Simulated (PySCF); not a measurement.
C3H16F2N4Si4 at 2 levels of theory: results, times and hardware

C3H16F2N4Si4 (SMILES C[SiH]1N[SiH](C)N[Si](C)(F)N[SiH](F)N1) has 29 atoms, and is taken here as neutral and with spin multiplicity 1. An NMR calculation at the PBE0/pcSseg-1 level (329 basis functions) took 2.2 min in PySCF, on 1 thread of an Arm Neoverse V1.

Neighbour distances include: Si–F 1.62 to 1.63 Å, Si–N 1.72 to 1.74 Å, Si–C 1.89 to 1.90 Å, Si–H 1.45 to 1.47 Å. NMR calculations, run with PySCF 2.14.0 (with in-house routines). Settings: pcSseg-1 (329 functions); density fitting. Hardware for each run: 1 thread of an Arm Neoverse V1.

Method  Mean C shielding (ppm)  Mean H shielding (ppm)  HOMO–LUMO gap (eV)  Wall time  Notes
B97-D   181.8                   30.29                   5.43                94 s       continuum solvent, water
PBE0    186.5                   30.30                   7.49                2.2 min

No ratio is drawn from the two times, since the runs differ in settings.

Each time is the wall time of a single run on a shared host, where other jobs can slow it. Results belong to these settings; their convergence is not shown here.
